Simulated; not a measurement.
# What HF and r²SCAN cost for CH2GeP

CH2GeP (SMILES [P]=[CH][GeH]) has 5 atoms, and is taken here as neutral and with spin multiplicity 2. A run at the r²SCAN-D4/def2-SVP level (74 basis functions) took 2.4 s, on 1 thread of an Intel Xeon 6975P-C (Granite Rapids). Every run below took under ten seconds.

Neighbour distances: Ge–C 2.01 Å, C–P 1.66 Å, Ge–H 1.64 Å, C–H 1.08 Å. Single points, run with an electronic-structure code. Settings: unrestricted. Each one ran with 1 thread of an Intel Xeon 6975P-C (Granite Rapids).

| Method | Basis | Energy (hartree) | Wall time | Notes |
| --- | --- | --- | --- | --- |
| r²SCAN-D4 | def2-SVP (74 functions) | −2457.10848 | 2.4 s | no search from other starts |
| HF | STO-3G (34 functions) | −2427.11591 | 0.94 s |  |

No cost ratio is given, since the runs differ in settings. ⟨S²⟩ of the unrestricted determinant reaches 1.41, against 0.75 for a pure spin state.

The r²SCAN-D4/def2-SVP run was launched with `dft run input.yaml --threads 1 --pin off --max-ram 2610MiB --events-out events.jsonl --progress --plain --runs-dir runs`.

Each time is the wall time of a single run on a shared host, where other jobs can slow it. The times of the program are those of a development build of December 2026. Unless noted, its times include a search for a lower state from other starts. Results belong to these settings; their convergence is not shown here.
